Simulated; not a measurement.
# How long does CCSD(T) take for BSiNH2?

BSiNH2 has 5 atoms, and is taken here as neutral and with spin multiplicity 1. A run at the CCSD(T)/def2-TZVPP level (132 basis functions) needed 6.0 s, on 2 threads of an Arm Neoverse V2.

Neighbour distances: Si–N 1.72 Å, B–Si 2.11 Å, N–H 1.01 to 1.05 Å. Single points, run with an electronic-structure code. Settings: def2-TZVPP (132 functions). Each run used 2 threads of an Arm Neoverse V2.

| Method | Energy (hartree) | Correlation energy (hartree) | HOMO–LUMO gap (eV) | Wall time | Notes |
| --- | --- | --- | --- | --- | --- |
| PBE-D4 | −369.91471 | – | – | 1.2 s |  |
| r²SCAN-D4 | −370.08135 | – | – | 1.9 s |  |
| B3LYP-D4 | −370.19437 | – | – | 1.1 s |  |
| PBE0-D4 | −369.94107 | – | 2.71 | 1.1 s |  |
| ωB97M-V | −370.11791 | – | – | 3.7 s |  |
| CCSD(T) | −369.54619 | −0.44969 | – | 6.0 s | 7 frozen orbitals |

At the same numerical settings on the same kind of machine, r²SCAN-D4 took about 1.6 times as long as PBE-D4, ωB97M-V about 3.1 times and CCSD(T) about 5.0 times.

The CCSD(T) run was launched with `dft run in.yaml --threads 2 --pin off --events-out ev --progress --plain --max-ram 4352MiB`.

Times are wall-clock times, each measured once on a host shared with other jobs, which makes it rough. The program was a development build of December 2026, and later builds may differ in speed. Unless noted, its times include a search for a lower state from other starts. The results hold for the settings shown, and need not be converged.
